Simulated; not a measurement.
# CH7ClOSi3 at 3 levels of theory: results, times and hardware

CH7ClOSi3 (SMILES O=C[Si]([SiH3])([SiH3])Cl) has 13 atoms, and is taken here as neutral and with spin multiplicity 1. A run at the CCSD(T)/def2-SVP level (135 basis functions) needed 50 s, on 2 threads of an AMD EPYC (Zen 3).

Neighbour distances include: Si–Cl 2.10 Å, Si–Si 2.35 Å, Si–C 1.94 Å, C–O 1.21 Å. Single points, run with an electronic-structure code. Hardware for each run: 2 threads of an AMD EPYC (Zen 3).

| Method | Basis | Energy (hartree) | Correlation energy (hartree) | Wall time | Notes |
| --- | --- | --- | --- | --- | --- |
| MP2 | def2-TZVPP (328 functions) | −1444.16297 | −0.94212 | 37 s | 22 frozen orbitals |
| CCSD(T) | def2-SVP (135 functions) | −1443.45389 | −0.83808 | 50 s | 22 frozen orbitals |

No ratio is drawn from the two times, since the runs differ in settings.

Another geometry was used too. Neighbour distances include: Si–Cl 2.07 Å, Si–Si 2.34 Å, Si–C 1.92 Å, C–O 1.21 Å. Single point, computed with an electronic-structure code. Settings: def2-SVP (135 functions); no search from other starts. r²SCAN-D4 took 7.2 s on 2 threads of an AMD EPYC (Zen 3). Result: energy −1445.55978 hartree, HOMO–LUMO gap 3.19 eV.

The CCSD(T)/def2-SVP run was launched with `dft run input.yaml --threads 2 --pin off --max-ram 5220MiB --events-out events.jsonl --progress --plain --runs-dir runs`.

Times are wall-clock times, each measured once on a host shared with other jobs, which makes it rough. The program was a development build of December 2026, and later builds may differ in speed. Unless noted, its times include a search for a lower state from other starts. The results hold for the settings shown, and need not be converged.
